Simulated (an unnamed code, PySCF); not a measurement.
The cost of calculations on WHOCl5

WHOCl5 (SMILES [OH][W]([Cl])([Cl])([Cl])([Cl])[Cl]) has 8 atoms, and is taken here as neutral and with spin multiplicity 1. A run at the CCSD(T)/def2-TZVPP level (311 basis functions) finished in 30 s in the unnamed code, on one NVIDIA H100 GPU and 2 threads of an AMD EPYC 7R13 (Zen 3).

Neighbour distances: W–Cl 2.28 to 2.33 Å, W–O 1.85 Å, O–H 0.96 Å. Single points, computed with the unnamed code. Settings: core potential. Hardware for each run: one NVIDIA H100 GPU and 2 threads of an AMD EPYC 7R13 (Zen 3).

Method      Basis                       Energy (hartree)  Correlation energy (hartree)  HOMO–LUMO gap (eV)  Dipole (D)  Wall time  Notes
BLYP-D4     def2-TZVPP (311 functions)  −2444.28714       –                             2.11                –           12 s
revPBE-D4   def2-TZVPP (311 functions)  −2443.95100       –                             2.18                –           15 s
B97M-V      def2-TZVPP (311 functions)  −2443.67323       –                             2.50                –           16 s
r²SCAN-D4   def2-TZVPP (311 functions)  −2444.15525       –                             2.41                2.09        16 s       also forces
HSE06-D4    def2-TZVPP (311 functions)  −2443.40037       –                             3.18                –           17 s
PBE0-D4     def2-TZVPP (311 functions)  −2443.44214       –                             3.95                –           15 s
r²SCAN0-D4  def2-TZVPP (311 functions)  −2444.03867       –                             4.13                –           18 s
PBE-QIDH    def2-TZVPP (311 functions)  −2442.90248       –                             –                   –           15 s       26 frozen orbitals
MP2         def2-QZVPP (518 functions)  −2441.58645       −1.91215                      –                   –           22 s       26 frozen orbitals
RPA@PBE     def2-TZVPP (311 functions)  −2442.11193       −2.63672                      –                   –           18 s       26 frozen orbitals
CCSD(T)     def2-TZVPP (311 functions)  −2441.44440       −1.83915                      –                   –           30 s       26 frozen orbitals

No ratio to BLYP-D4/def2-TZVPP is drawn for the higher levels, because of different settings or a GPU on a shared host.

Neighbour distances: W–Cl 2.28 to 2.33 Å, W–O 1.85 Å, O–H 0.96 Å. Single points, run with PySCF 2.14.0. Settings: density fitting; core potential. Hardware for each run: 2 threads of an Intel Xeon 6975P-C (Granite Rapids).

Method     Basis                       Energy (hartree)  Correlation energy (hartree)  HOMO–LUMO gap (eV)  Dipole (D)  Notes
PBE-D4     def2-TZVPP (311 functions)  −2443.34314       –                             2.16                2.03
r²SCAN-D4  def2-TZVPP (311 functions)  −2444.15557       –                             2.41                2.10
PBE0-D4    def2-TZVPP (311 functions)  −2443.44217       –                             3.94                2.06
PBE-QIDH   def2-TZVPP (311 functions)  −2442.90236       –                             –                   –           26 frozen orbitals
MP2        def2-TZVPP (311 functions)  −2441.34006       −1.73501                      –                   –           26 frozen orbitals
CCSD(T)    def2-SVP (141 functions)    −2440.00251       −1.32368                      –                   –           26 frozen orbitals

The CCSD(T)/def2-TZVPP run was launched with:
    dft run in.yaml --threads 2 --pin off --events-out ev --progress --plain --max-ram 32768MiB --backend cuda --devices 0, --max-vram 18GiB

Times are wall-clock times, each measured once on a shared host, where other jobs can slow it. Other jobs may have used the GPU too. The unnamed code was a development build of December 2026, and later builds may differ in speed. Unless noted, its times include a search for a lower state from other starts. Results belong to these settings; their convergence is not shown here.
